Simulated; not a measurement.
# The cost of calculations on Ge4S4Cl8

Ge4S4Cl8 has 16 atoms, and is taken here as neutral and with spin multiplicity 3, which need not be its ground state. A run at the PBE0-D4/def2-TZVP level (636 basis functions) took 28 s, on one NVIDIA H100 GPU and 2 threads of an AMD EPYC 7R13 (Zen 3). Every run below took under a minute.

Neighbour distances: Ge–Cl 2.16 Å, Ge–S 2.24 Å. Single points, run with an electronic-structure code. Settings: def2-TZVP (636 functions); unrestricted; no search from other starts; density fitting. Each one ran with one NVIDIA H100 GPU and 2 threads of an AMD EPYC 7R13 (Zen 3).

| Method | Energy (hartree) | Wall time | Notes |
| --- | --- | --- | --- |
| PBE-D4 | −13579.65711 | 17 s | started from an earlier run |
| r²SCAN-D4 | −13582.66537 | 25 s | started from an earlier run |
| PBE0-D4 | −13580.25488 | 28 s |  |

No ratio to PBE-D4 is drawn for r²SCAN-D4 or PBE0-D4, because of different settings or a start from an earlier run.

The PBE0-D4 run was launched with `dft run in.yaml --threads 2 --pin off --events-out ev --progress --plain --max-ram 32768MiB --backend cuda --devices 0, --max-vram 18GiB`.

Times are wall-clock times, each measured once on a shared host, where other jobs can slow it. Other jobs may have used the GPU too. The times of the program are those of a development build of December 2026. Results belong to these settings; their convergence is not shown here.
